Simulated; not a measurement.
# CH6CdOSi: results and run times by method

CH6CdOSi has 10 atoms, and is taken here as neutral and with spin multiplicity 3, which need not be its ground state. A run at the PBE0/def2-TZVPD level (214 basis functions) needed 2.3 min, on 2 threads of an AMD EPYC (Zen 3). Every run below took under five minutes.

Neighbour distances include: Cd–O 1.97 Å, Cd–C 2.08 Å, Si–O 1.64 Å, Si–H 1.50 Å. Single point, run with an electronic-structure code. Settings: def2-TZVPD (214 functions); unrestricted; core potential. PBE0 took 2.3 min on 2 threads of an AMD EPYC (Zen 3). Result: energy −573.83525 hartree.

Another geometry was used too. Neighbour distances include: Cd–O 1.89 Å, Cd–C 2.12 Å, Si–O 1.59 Å, Si–H 1.49 to 1.71 Å. The geometry need not be a minimum. Single point, run with an electronic-structure code. Settings: def2-TZVPP (244 functions); unrestricted; core potential. ωB97X-V took 39 s on 4 threads of an AMD EPYC 7B13 (Zen 3). Result: energy −573.93546 hartree.

The PBE0/def2-TZVPD run was launched with `dft run input.yaml --threads 2 --pin off --max-ram 4350MiB --events-out events.jsonl --progress --plain --runs-dir runs`.

Each time is the wall time of a single run on a host shared with other jobs, which makes it rough. The times of the program are those of a development build of December 2026. Unless noted, its times include a search for a lower state from other starts. The results hold for the settings shown, and need not be converged.
